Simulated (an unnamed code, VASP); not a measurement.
# What HSE06 cost for Ga2Si46C48

The system is a supercell of composition Ga2Si46C48. A run at the HSE06 level (96 atoms, 1×1×1 shifted k mesh) needed 8.4 min in VASP, with 4 MPI ranks on an Intel Xeon 6975P-C (Granite Rapids).

Cell: 96 atoms, edges of 9.234, 10.663 and 10.076 Å, angles of 90°, 10.33 Å³ per atom. Single point with forces, stress and fields on a grid, run with VASP 6.6.1. Settings: plane waves to 520 eV with PAW (C, Ga_d, Si); a 1×1×1 shifted k mesh; no spin polarisation; symmetry off. HSE06 (PRECFOCK = Fast) took 8.4 min with 4 MPI ranks on an Intel Xeon 6975P-C (Granite Rapids). Result: pressure 0.3 GPa, largest force 0.196 eV/Å.

The time of HSE06 includes a first step with PBE, which took 78 s.

Starting cell: 96 atoms, edges of 9.234, 10.663 and 10.076 Å, angles of 90°, 10.33 Å³ per atom. Its atoms' positions may differ from those above. Relaxation of the atoms, computed with the unnamed code. Further output: populations. Settings: plane waves to 420 eV with PAW; a 1×1×1 shifted k mesh; no spin polarisation; symmetry off. PBEsol result: gap 0.18 eV.

Each step of the HSE06 run was launched with `mpirun -np 4 vasp_std > vasp.out`.

Each time is the wall time of a single run on a shared host, where other jobs can slow it. Gaps lie between the cell's highest filled and lowest empty level on the k mesh. The results hold for the settings shown, and need not be converged.
